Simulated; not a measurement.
Ga96N95Br: results and run times by method

The system is a supercell of composition Ga96N95Br. A run at the HSE06 level (192 atoms, 1×1×1 shifted k mesh) took 3.8 min, on one NVIDIA GB200 GPU and 8 threads of an Arm Neoverse V2. Every run below took under five minutes.

Cell: 192 atoms, edges of 12.731, 16.538 and 10.371 Å, angles of 90°, 11.37 Å³ per atom. Single point with forces, populations and analysis of states, computed with an electronic-structure code. Settings: plane waves to 420 eV with PAW; a 1×1×1 shifted k mesh; no spin polarisation; symmetry off. HSE06 took 3.8 min on one NVIDIA GB200 GPU and 8 threads of an Arm Neoverse V2. Result: gap 0.75 eV, largest force 0.097 eV/Å.

At one k point in this cell, the results of HSE06 may be off.

Starting cell: 192 atoms, edges of 12.731, 16.538 and 10.371 Å, angles of 90°, 11.37 Å³ per atom. Its atoms' positions may differ from those above. Relaxation of the atoms, computed with an electronic-structure code. Further output: populations. Settings: plane waves to 420 eV with PAW; a 1×1×1 shifted k mesh; no spin polarisation; symmetry off. PBEsol took 14 s on one NVIDIA GB200 GPU and 8 threads of an Arm Neoverse V2. Result: gap 0.64 eV.

The HSE06 run was launched with:
    dft run in.yaml --threads 8 --pin off --max-ram 118750MiB --runs-dir r --events-out ev --progress --plain --backend cuda --devices 0, --max-vram 170GiB

Each time is the wall time of a single run on a shared host, where other jobs can slow it. Other jobs may have used the GPU too. The program was a development build of December 2026, and later builds may differ in speed. Gaps lie between the cell's highest filled and lowest empty level on the k mesh. Results belong to these settings; their convergence is not shown here.
